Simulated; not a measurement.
# What PBE and RPA@PBE cost for K7O3

K7O3 has 10 atoms, and is taken here with a charge of +1 and with spin multiplicity 1. A run at the RPA@PBE/def2-TZVP level (324 basis functions) needed 34 s, on 4 threads of an Arm Neoverse V1, building on an earlier run. Every run below took under a minute.

Neighbour distances: K–K 3.91 to 4.95 Å, K–O 2.57 to 2.93 Å, O–O 1.46 to 1.50 Å. Single points, run with an electronic-structure code. Settings: no search from other starts. Hardware for each run: 4 threads of an Arm Neoverse V1.

| Method | Basis | Energy (hartree) | Correlation energy (hartree) | HOMO–LUMO gap (eV) | Wall time | Notes |
| --- | --- | --- | --- | --- | --- | --- |
| PBE-D4 | def2-TZVP (324 functions) | −4423.38483 | – | 0.79 | 14 s | started from an earlier run; also forces |
| r²SCAN-D4 | def2-TZVP (324 functions) | −4424.74770 | – | 0.90 | 27 s | started from an earlier run |
| HF | STO-3G (106 functions) | −4373.16806 | – | 5.13 | 1.2 s |  |
| B3LYP-D4 | def2-TZVP (324 functions) | −4425.22114 | – | 1.41 | 28 s | started from an earlier run |
| PBE0-D4 | def2-TZVP (324 functions) | −4423.68430 | – | 1.62 | 30 s | started from an earlier run |
| r²SCANh-D4 | def2-TZVP (324 functions) | −4424.72967 | – | 1.21 | 39 s | started from an earlier run |
| RPA@PBE | def2-TZVP (324 functions) | −4421.44620 | −2.94123 | – | 34 s | 38 frozen orbitals; started from an earlier run |

No ratio to PBE-D4/def2-TZVP is drawn for the higher levels, since the runs differ in settings.

The RPA@PBE/def2-TZVP run was launched with `dft run in.yaml --threads 4 --pin off --events-out ev --progress --plain --max-ram 4787MiB`.

Times are wall-clock times, each measured once on a shared host, where other jobs can slow it. The program was a development build of December 2026, and later builds may differ in speed. Results belong to these settings; their convergence is not shown here.
